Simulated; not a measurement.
# How long does CCSD(T) take for CH7FN2Si?

CH7FN2Si has 12 atoms, and is taken here as neutral and with spin multiplicity 1. A run at the CCSD(T)/def2-TZVPP level (264 basis functions) took 23 s, on 8 threads of an Intel Xeon 6975P-C (Granite Rapids). Every run below took under a minute.

Neighbour distances include: Si–C 1.90 Å, C–N 1.29 to 1.35 Å, Si–H 1.48 to 1.49 Å, F–H 0.99 Å. No bond of normal length joins CH6N2Si and HF, which come within 1.54 Å. The geometry need not be a minimum. Single points, run with an electronic-structure code. Hardware for each run: 8 threads of an Intel Xeon 6975P-C (Granite Rapids).

| Method | Basis | Energy (hartree) | Correlation energy (hartree) | HOMO–LUMO gap (eV) | Wall time | Notes |
| --- | --- | --- | --- | --- | --- | --- |
| LDA | def2-TZVPP (264 functions) | −538.20664 | – | – | 0.50 s |  |
| PBE-D4 | def2-TZVPP (264 functions) | −540.86267 | – | – | 0.65 s |  |
| B97M-V | def2-TZVPP (264 functions) | −541.14901 | – | – | 1.9 s |  |
| r²SCAN-D4 | def2-TZVPP (264 functions) | −541.13249 | – | – | 1.1 s |  |
| HF | STO-3G (36 functions) | −532.50848 | – | – | 0.10 s |  |
| B3LYP-D4 | def2-TZVPP (264 functions) | −541.32797 | – | – | 0.90 s |  |
| PBE0-D4 | def2-TZVPP (264 functions) | −540.89614 | – | 6.96 | 0.95 s |  |
| ωB97M-V | def2-TZVPP (264 functions) | −541.16749 | – | – | 2.1 s |  |
| B2PLYP | def2-TZVPP (264 functions) | −540.98661 | – | – | 1.8 s | 9 frozen orbitals |
| MP2 | def2-QZVPP (508 functions) | −540.40933 | −1.05881 | – | 7.0 s | 9 frozen orbitals |
| RPA@PBE | def2-TZVPP (264 functions) | −540.85153 | −1.58690 | – | 1.8 s | 9 frozen orbitals |
| CCSD(T) | def2-TZVPP (264 functions) | −540.38753 | −1.05773 | – | 23 s | 9 frozen orbitals |

On like hardware and at like settings, B2PLYP/def2-TZVPP took about as long as B97M-V/def2-TZVPP, RPA@PBE/def2-TZVPP about as long and CCSD(T)/def2-TZVPP about 12 times as long. No ratio to B97M-V/def2-TZVPP is drawn for B3LYP-D4/def2-TZVPP, PBE0-D4/def2-TZVPP or MP2/def2-QZVPP, because of different settings or a very short run.

The CCSD(T)/def2-TZVPP run was launched with `dft run in.yaml --threads 8 --pin off --events-out ev --progress --plain --max-ram 19148MiB`.

Each time is the wall time of a single run on a shared host, where other jobs can slow it. The program was a development build of December 2026, and later builds may differ in speed. Unless noted, its times include a search for a lower state from other starts. The results hold for the settings shown, and need not be converged.
